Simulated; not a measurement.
# The cost of calculations on C2H4FGeNO

C2H4FGeNO has 10 atoms, and is taken here as neutral and with spin multiplicity 3, which need not be its ground state. A run at the HSE06-D3(BJ)/cc-pVTZ level (249 basis functions) finished in 81 s, on 4 threads of an Arm Neoverse V1. Every run below took under five minutes.

Neighbour distances include: Ge–O 1.76 Å, Ge–N 1.90 Å, Ge–C 1.93 to 2.35 Å, C–F 1.33 Å. Single points with forces, run with an electronic-structure code. Settings: cc-pVTZ (249 functions). Each one ran with 4 threads of an Arm Neoverse V1.

| Method | Energy (hartree) | Dipole (D) | Wall time | Notes |
| --- | --- | --- | --- | --- |
| RPBE | −2385.32009 | 2.63 | 6.5 s | unrestricted |
| HSE06-D3(BJ) | −2384.83059 | 2.95 | 81 s | restricted open-shell |

No ratio is drawn from the two times, since the runs differ in settings.

The HSE06-D3(BJ) run was launched with `dft run in.yaml --threads 4 --pin off --events-out ev --progress --plain --max-ram 10444MiB`.

Times are wall-clock times, each measured once on a shared host, where other jobs can slow it. The program was a development build of December 2026, and later builds may differ in speed. Unless noted, its times include a search for a lower state from other starts. The results hold for the settings shown, and need not be converged.
